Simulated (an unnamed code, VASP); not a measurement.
Cd49S47: results and run times by method

The system is a supercell of composition Cd49S47. A run at the HSE06 level (96 atoms, 1×1×1 shifted k mesh) took 99 s in the unnamed code, on one NVIDIA GB200 GPU and 8 threads of an Arm Neoverse V2.

Cell: 96 atoms, edges of 12.371, 14.284 and 13.421 Å, angles of 90°, 24.70 Å³ per atom. Single point with forces, populations and analysis of states, run with the unnamed code. Settings: plane waves to 420 eV with PAW; a 1×1×1 shifted k mesh; no spin polarisation; symmetry off. HSE06 took 99 s on one NVIDIA GB200 GPU and 8 threads of an Arm Neoverse V2. Result: gap 1.30 eV, largest force 0.083 eV/Å.

The cell is the same as above. Single point with forces and stress, computed with VASP 6.6.1. Settings: plane waves to 400 eV with PAW (Cd, S); a 1×1×1 shifted k mesh; no spin polarisation; symmetry off. PBEsol result: gap 0.76 eV, pressure 0.1 GPa, largest force 0.031 eV/Å.

The HSE06 run was launched with:
    dft run in.yaml --threads 8 --pin off --max-ram 118750MiB --runs-dir r --events-out ev --progress --plain --backend cuda --devices 0, --max-vram 170GiB

Times are wall-clock times, each measured once on a shared host, where other jobs can slow it. Other jobs may have used the GPU too. The times of the unnamed code are those of a development build of December 2026. Gaps lie between the cell's highest filled and lowest empty level on the k mesh. The results hold for the settings shown, and need not be converged.
